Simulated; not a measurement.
AlGeNH5F: results and run times by method

AlGeNH5F (SMILES [NH2][Al]([F])[GeH3]) has 9 atoms, and is taken here as neutral and with spin multiplicity 1. A run at the CCSD(T)/def2-SVP level (103 basis functions) needed 8.7 s, on 2 threads of an Arm Neoverse V1. Every run below took under ten seconds.

Neighbour distances include: Al–Ge 2.47 Å, Al–F 1.69 Å, Al–N 1.78 Å, Ge–H 1.56 Å. Single points, run with an electronic-structure code. Each one ran with 2 threads of an Arm Neoverse V1.

Method   Basis                       Energy (hartree)  Correlation energy (hartree)  HOMO–LUMO gap (eV)  Dipole (D)  Wall time  Notes
PBE0     def2-TZVPD (219 functions)  −2476.69574       –                             6.89                2.13        8.7 s      also forces
MP2      def2-TZVPP (222 functions)  −2475.09374       −0.80772                      –                   –           4.8 s      16 frozen orbitals
CCSD(T)  def2-SVP (103 functions)    −2474.43798       −0.70062                      –                   –           8.7 s      16 frozen orbitals

No ratio to PBE0/def2-TZVPD is drawn for MP2/def2-TZVPP or CCSD(T)/def2-SVP, since the runs differ in settings.

Another geometry was used too. Neighbour distances include: Al–Ge 2.41 Å, Al–F 1.65 Å, Al–N 1.77 Å, Ge–H 1.51 Å. Single point, computed with an electronic-structure code. Settings: def2-SVP (103 functions); no search from other starts. r²SCAN-D4 took 2.0 s on 2 threads of an Arm Neoverse V1. Result: energy −2476.58289 hartree.

The CCSD(T)/def2-SVP run was launched with:
    dft run input.yaml --threads 2 --pin off --max-ram 4350MiB --events-out events.jsonl --progress --plain --runs-dir runs

Times are wall-clock times, each measured once on a shared host, where other jobs can slow it. The program was a development build of December 2026, and later builds may differ in speed. Unless noted, its times include a search for a lower state from other starts. The results hold for the settings shown, and need not be converged.
